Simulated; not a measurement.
# How long does PBE0 take for As4Te5?

As4Te5 has 9 atoms, and is taken here as neutral and with spin multiplicity 1. A run at the PBE0-D4/def2-SVP level (258 basis functions) finished in 27 s, on 4 threads of an Arm Neoverse V2, building on an earlier run.

Neighbour distances: Te–Te 3.14 Å, As–Te 2.56 to 2.88 Å, As–As 2.52 Å. Single points, run with an electronic-structure code. Settings: def2-SVP (258 functions); no search from other starts; core potential; started from an earlier run. Hardware for each run: 4 threads of an Arm Neoverse V2.
- PBE-D4 (also forces): 12 s; energy −10281.46273 hartree, HOMO–LUMO gap 1.46 eV, dipole 0.45 D
- r²SCAN-D4: 24 s; energy −10283.28542 hartree, HOMO–LUMO gap 1.66 eV
- PBE0-D4: 27 s; energy −10281.76854 hartree, HOMO–LUMO gap 2.87 eV

No ratio to PBE-D4 is drawn for r²SCAN-D4 or PBE0-D4, since the runs differ in settings.

The PBE0-D4 run was launched with `dft run in.yaml --threads 4 --pin off --events-out ev --progress --plain --max-ram 6963MiB`.

Times are wall-clock times, each measured once on a host shared with other jobs, which makes it rough. The times of the program are those of a development build of December 2026. The results hold for the settings shown, and need not be converged.
